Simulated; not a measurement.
# Timings for CH6BFO2Si: PBE, CCSD(T) and more

CH6BFO2Si (SMILES OB([SiH3])OCF) has 12 atoms, and is taken here as neutral and with spin multiplicity 1. A run at the CCSD(T)/def2-TZVPP level (281 basis functions) took 3.5 min, on 4 threads of an Intel Xeon Platinum 8259CL (Cascade Lake).

Neighbour distances include: B–Si 2.03 Å, C–F 1.39 Å, C–O 1.38 Å, B–O 1.35 to 1.38 Å. Single points, computed with an electronic-structure code. Each one ran with 4 threads of an Intel Xeon Platinum 8259CL (Cascade Lake).

| Method | Basis | Energy (hartree) | Correlation energy (hartree) | HOMO–LUMO gap (eV) | Dipole (D) | Wall time | Notes |
| --- | --- | --- | --- | --- | --- | --- | --- |
| PBE-D4 | def2-TZVPP (281 functions) | −606.07993 | – | 5.78 | 2.49 | 3.1 s | also forces |
| r²SCAN-D4 | def2-TZVPP (281 functions) | −606.39376 | – | 6.36 | 2.49 | 4.9 s | also forces |
| B3LYP-D4 | def2-TZVPP (281 functions) | −606.61971 | – | 7.60 | 2.52 | 6.0 s | also forces |
| PBE0-D4 | def2-TZVPP (281 functions) | −606.11873 | – | 8.02 | – | 3.6 s |  |
| ωB97X-V | def2-TZVPP (281 functions) | −606.42903 | – | 12.58 | – | 9.5 s |  |
| B2PLYP | def2-TZVPP (281 functions) | −606.24282 | – | – | – | 7.0 s | 10 frozen orbitals |
| MP2 | def2-QZVPP (535 functions) | −605.60062 | −1.20022 | – | – | 31 s | 10 frozen orbitals |
| CCSD(T) | def2-TZVPP (281 functions) | −605.56983 | −1.19279 | – | – | 3.5 min | 10 frozen orbitals |

At the same numerical settings on the same kind of machine, r²SCAN-D4/def2-TZVPP took about 1.6 times as long as PBE-D4/def2-TZVPP, and B3LYP-D4/def2-TZVPP about 2.0 times. No ratio to PBE-D4/def2-TZVPP is drawn for the other higher levels, since the runs differ in settings.

The CCSD(T)/def2-TZVPP run was launched with `dft run in.yaml --threads 4 --pin off --events-out ev --progress --plain --max-ram 10444MiB`.

Each time is the wall time of a single run on a shared host, where other jobs can slow it. The program was a development build of December 2026, and later builds may differ in speed. Unless noted, its times include a search for a lower state from other starts. Results belong to these settings; their convergence is not shown here.
